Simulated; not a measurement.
# The cost of calculations on Ba2Ga2S5

The system is a periodic cell of composition Ba2Ga2S5. A run at the r²SCAN level (36 atoms, 3×3×4 k mesh) needed 2.2 min, on 4 threads of an Arm Neoverse V2.

Starting cell: 36 atoms, space group C2/c, edges of 10.750, 10.750 and 8.632 Å, angles of 101.4°, 101.4° and 87.5°, 26.63 Å³ per atom. Relaxation of cell and atoms, run with an electronic-structure code. Settings: plane waves to 420 eV with PAW; a 2×2×4 k mesh; no spin polarisation. PBE took 7.5 min on 4 threads of an Arm Neoverse V1. Result: relaxed volume 27.07 Å³/atom, gap 2.76 eV.

Another cell: 36 atoms, space group C2/c, edges of 10.639, 10.639 and 8.580 Å, angles of 101.5°, 101.5° and 88.1°, 25.91 Å³ per atom. Single point with forces, stress, populations and field gradients, run with an electronic-structure code. Settings: plane waves to 500 eV with PAW; a 3×3×4 k mesh; no spin polarisation. r²SCAN took 2.2 min on 4 threads of an Arm Neoverse V2. Result: gap 3.20 eV, pressure 0.2 GPa, largest force 0.310 eV/Å.

The r²SCAN run was launched with `dft run input.yaml --threads 4 --pin off --max-ram 8192MiB --backend cpu --events-out ev --progress --plain --runs-dir out`.

Times are wall-clock times, each measured once on a host shared with other jobs, which makes it rough. The program was a development build of December 2026, and later builds may differ in speed. Gaps are read on the k mesh, which can miss the band edges. The results hold for the settings shown, and need not be converged.
